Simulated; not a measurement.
# Timings for Mo2O5: PBE, PBE0 and more

Mo2O5 has 7 atoms, and is taken here as neutral and with spin multiplicity 3, which need not be its ground state. A run at the PBE0-D4/def2-TZVPD level (280 basis functions) took 10 s, on 4 threads of an Intel Xeon 6975P-C (Granite Rapids). Every run below took under a minute.

Neighbour distances: Mo–Mo 2.89 Å, Mo–O 1.73 to 1.91 Å. Single points, computed with an electronic-structure code. Settings: def2-TZVPD (280 functions); unrestricted; no search from other starts; core potential. Each one ran with 4 threads of an Intel Xeon 6975P-C (Granite Rapids).

| Method | Energy (hartree) | Wall time | Notes |
| --- | --- | --- | --- |
| PBE-D4 | −512.63060 | 5.5 s | started from an earlier run |
| r²SCAN-D4 | −512.81352 | 8.0 s | started from an earlier run |
| PBE0-D4 | −512.44902 | 10 s |  |

No ratio to PBE-D4 is drawn for r²SCAN-D4 or PBE0-D4, because of different settings or a start from an earlier run.

The PBE0-D4 run was launched with `dft run in.yaml --threads 4 --pin off --events-out ev --progress --plain --max-ram 4787MiB`.

Each time is the wall time of a single run on a host shared with other jobs, which makes it rough. The times of the program are those of a development build of December 2026. The results hold for the settings shown, and need not be converged.
